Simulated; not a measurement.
# Timings for CH2AlF2: PBE, CCSD(T) and more

CH2AlF2 (SMILES [CH2+][Al]([F])[F]) has 6 atoms, and is taken here with a charge of +1 and with spin multiplicity 1. A run at the CCSD(T)/def2-TZVPP level (163 basis functions) finished in 37 s, on 2 threads of an Arm Neoverse V1.

Neighbour distances: Al–F 1.61 Å, Al–C 2.04 Å, C–H 1.10 Å. Single points, computed with an electronic-structure code. Settings: def2-TZVPP (163 functions). Each run used 2 threads of an Arm Neoverse V1.

| Method | Energy (hartree) | Correlation energy (hartree) | HOMO–LUMO gap (eV) | Wall time | Notes |
| --- | --- | --- | --- | --- | --- |
| PBE-D4 | −480.89637 | – | – | 2.5 s |  |
| r²SCAN-D4 | −481.14656 | – | – | 4.3 s |  |
| B3LYP-D4 | −481.31146 | – | – | 2.4 s |  |
| PBE0-D4 | −480.92305 | – | 5.16 | 2.9 s |  |
| ωB97M-V | −481.20331 | – | – | 8.0 s |  |
| CCSD(T) | −480.46905 | −0.72939 | – | 37 s | 8 frozen orbitals |

At the same numerical settings on the same kind of machine, r²SCAN-D4 took about 1.7 times as long as PBE-D4, ωB97M-V about 3.3 times and CCSD(T) about 15 times.

The CCSD(T) run was launched with `dft run in.yaml --threads 2 --pin off --events-out ev --progress --plain --max-ram 4352MiB`.

Each time is the wall time of a single run on a host shared with other jobs, which makes it rough. The times of the program are those of a development build of December 2026. Unless noted, its times include a search for a lower state from other starts. The results hold for the settings shown, and need not be converged.
